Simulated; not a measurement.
# What PBE and r²SCAN cost for Hf2ZrGe2

The system is a crystal of composition Hf2ZrGe2. A run at the r²SCAN level (10 atoms, 4×4×8 k mesh) finished in 31 s, on 1 thread of an AMD EPYC 9R45 (Zen 5). Every run below took under five minutes.

Cell: 10 atoms, space group Cmmm, edges of 7.190, 7.190 and 3.717 Å, angles of 90°, 90° and 90.1°, 19.21 Å³ per atom. Single points with forces and stress, run with an electronic-structure code. Settings: a 4×4×8 k mesh; no spin polarisation. Each run used 1 thread of an AMD EPYC 9R45 (Zen 5).
- PBE (plane waves to 420 eV with PAW; also bands on a path, DOS, Bader charges and populations): 2.2 min; no gap, pressure 0.0 GPa, largest force 0.002 eV/Å
- r²SCAN (plane waves to 500 eV with PAW): 31 s; no gap, pressure −1.6 GPa, largest force 0.060 eV/Å

No ratio is drawn from the two times, since the runs differ in settings.

The r²SCAN run was launched with `dft run input.yaml --threads 1 --pin off --max-ram 2560MiB --backend cpu --events-out ev --progress --plain --runs-dir out`.

Each time is the wall time of a single run on a host shared with other jobs, which makes it rough. The times of the program are those of a development build of December 2026. The results hold for the settings shown, and need not be converged.
